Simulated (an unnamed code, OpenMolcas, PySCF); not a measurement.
What PBE and CCSD(T) cost for LiO

LiO has 2 atoms, and is taken here with a charge of +1 and with spin multiplicity 1. A run at the CCSD(T)/def2-QZVPP level (92 basis functions) needed 2.6 s in the unnamed code, on 1 thread of an Arm Neoverse V2.

Neighbour distances: Li–O 1.68 Å. Single points, run with the unnamed code.

Method   Basis                      Energy (hartree)  Correlation energy (hartree)  Wall time  Hardware                         Notes
BLYP     def2-QZVPP (92 functions)  −82.34956         –                             11 s       1 thread, Arm Neoverse V2        unrestricted
PBE      def2-QZVPP (92 functions)  −82.24938         –                             11 s       1 thread, Arm Neoverse V2        unrestricted
B97M-V   def2-QZVPP (92 functions)  −82.35905         –                             27 s       1 thread, Arm Neoverse V2        unrestricted
r²SCAN   def2-QZVPP (92 functions)  −82.32310         –                             22 s       1 thread, Arm Neoverse V2        unrestricted
HF       def2-QZVPP (92 functions)  −82.02261         –                             1.5 s      1 thread, Arm Neoverse V2        unrestricted
B3LYP    def2-QZVPP (92 functions)  −82.36608         –                             5.5 s      1 thread, Arm Neoverse V2        unrestricted
PBE0     def2-QZVPP (92 functions)  −82.26255         –                             4.3 s      1 thread, Arm Neoverse V2        unrestricted
ωB97M-V  def2-QZVPP (92 functions)  −82.32832         –                             15 s       1 thread, Arm Neoverse V2        unrestricted
B2PLYP   def2-QZVPP (92 functions)  −82.30459         –                             5.5 s      1 thread, Arm Neoverse V2        2 frozen orbitals; unrestricted
RPA@PBE  cc-pVDZ (28 functions)     −82.18872         −0.20430                      4.1 s      1 thread, AMD EPYC 7B13 (Zen 3)  2 frozen orbitals; unrestricted
CCSD(T)  def2-QZVPP (92 functions)  −82.14980         −0.21922                      2.6 s      1 thread, Arm Neoverse V2        2 frozen orbitals
full CI  cc-pVDZ (28 functions)     −82.06777         –                             9.0 s      1 thread, AMD EPYC 7B13 (Zen 3)  2 frozen orbitals

No ratio to PBE/def2-QZVPP is drawn for the higher levels, because of different hardware or settings or searches for a lower state. ⟨S²⟩ of the unrestricted determinant reaches 1.01, against 0.00 for a pure spin state.

Neighbour distances: Li–O 1.68 Å. Single points, computed with PySCF 2.14.0. Settings: STO-6G (10 functions). Each one ran with 1 thread of an Arm Neoverse V1.

Method   Energy (hartree)  Correlation energy (hartree)  HOMO–LUMO gap (eV)  Notes
PBE0     −81.86160         –                             2.77
B2PLYP   −81.86644         –                             –                   1 frozen orbital
MP2      −81.65748         −0.01859                      –                   1 frozen orbital
CISD     −81.68662         −0.04772                      –                   1 frozen orbital
CCSD(T)  −81.68938         −0.05049                      –                   1 frozen orbital
CCSDTQ   −81.68933         −0.05043                      –                   1 frozen orbital

No ratio to PBE0 is drawn for the higher levels, because of a very short run.

The geometry is the same as just above. Single points, computed with OpenMolcas 26.06. Settings: STO-3G (10 functions). Hardware for each run: 1 thread of an Arm Neoverse V2.

Method   Energy (hartree)  Correlation energy (hartree)  HOMO–LUMO gap (eV)  Notes
PBE      −81.00440         –                             –
r²SCAN   −81.07923         –                             –
HF       −80.84434         –                             15.78
PBE0     −81.06389         –                             2.77
B2PLYP   −81.06743         –                             –                   1 frozen orbital
MP2      −80.86301         −0.01867                      –                   1 frozen orbital
CISD     −80.89203         −0.04769                      –                   1 frozen orbital
CCSD(T)  −80.89484         −0.05050                      –                   1 frozen orbital

MP2 gives 37 % of the correlation energy of CCSD(T).

The CCSD(T)/def2-QZVPP run was launched with:
    dft run in.yaml --threads 1 --pin off --events-out ev --progress --plain --max-ram 2393MiB

Times are wall-clock times, each measured once on a shared host, where other jobs can slow it. The unnamed code was a development build of December 2026, and later builds may differ in speed. Unless noted, its times include a search for a lower state from other starts. The results hold for the settings shown, and need not be converged.
